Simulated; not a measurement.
# What PBE and CCSDT(Q) cost for GaPHS

GaPHS has 4 atoms, and is taken here with a charge of +1 and with spin multiplicity 1. A run at the CCSDT(Q)/cc-pVDZ level (68 basis functions) needed 8.7 min, on 1 thread of an Arm Neoverse N1. Every run below took under ten minutes.

Neighbour distances: Ga–S 2.02 Å, Ga–P 2.27 Å, P–H 1.43 Å. Single points, run with an electronic-structure code. Settings: cc-pVDZ (68 functions); unrestricted. Each one ran with 1 thread of an Arm Neoverse N1.

| Method | Energy (hartree) | Correlation energy (hartree) | Wall time | Notes |
| --- | --- | --- | --- | --- |
| PBE | −2664.03292 | – | 31 s |  |
| r²SCAN | −2664.58358 | – | 68 s |  |
| HF | −2661.81065 | – | 26 s |  |
| B3LYP | −2664.73386 | – | 28 s |  |
| PBE0 | −2664.12999 | – | 31 s |  |
| ωB97M-V | −2664.50266 | – | 1.8 min |  |
| B2PLYP | −2663.96389 | – | 49 s | 24 frozen orbitals |
| MP2 | −2662.06549 | −0.25484 | 50 s | 19 frozen orbitals; also forces |
| RPA@PBE | −2662.22461 | −0.48253 | 43 s | 24 frozen orbitals |
| CCSD(T) | −2662.09804 | −0.28740 | 90 s | 24 frozen orbitals |
| CCSDT(Q) | −2662.10236 | −0.29171 | 8.7 min | 24 frozen orbitals |

No ratio to PBE is drawn for the higher levels, because of different settings or searches for a lower state. ⟨S²⟩ of the unrestricted determinant reaches 1.01, against 0.00 for a pure spin state. CCSDT(Q) lies 4.32 millihartree below CCSD(T).

The CCSDT(Q) run was launched with `dft run in.yaml --threads 1 --pin off --events-out ev --progress --plain --max-ram 2393MiB`.

Each time is the wall time of a single run on a shared host, where other jobs can slow it. The times of the program are those of a development build of December 2026. Unless noted, its times include a search for a lower state from other starts. Results belong to these settings; their convergence is not shown here.
